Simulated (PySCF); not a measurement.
# What KT2 and PBE0 cost for C7H19AlN2

C7H19AlN2 (SMILES C[N+](C)(C)[AlH2-][N]1CCCC1) has 29 atoms, and is taken here as neutral and with spin multiplicity 1. An NMR calculation at the PBE0/pcSseg-1 level (272 basis functions) needed 1.7 min in PySCF, on 1 thread of an Intel Xeon Platinum 8259CL (Cascade Lake). Every run below took under five minutes.

Neighbour distances include: Al–N 1.82 to 2.09 Å, C–N 1.44 to 1.47 Å, C–C 1.54 Å, Al–H 1.61 Å. NMR calculations, run with PySCF 2.14.0 (with in-house routines). Settings: pcSseg-1 (272 functions); density fitting. Each run used 1 thread of an Intel Xeon Platinum 8259CL (Cascade Lake).

| Method | Mean C shielding (ppm) | Mean H shielding (ppm) | HOMO–LUMO gap (eV) | Wall time | Notes |
| --- | --- | --- | --- | --- | --- |
| KT2 | 139.7 | 28.69 | 4.25 | 2.6 min |  |
| PBE0 | 141.6 | 28.86 | 6.34 | 1.7 min | also field gradients |

No cost ratio is given, since the runs differ in settings.

Each time is the wall time of a single run on a shared host, where other jobs can slow it. Results belong to these settings; their convergence is not shown here.
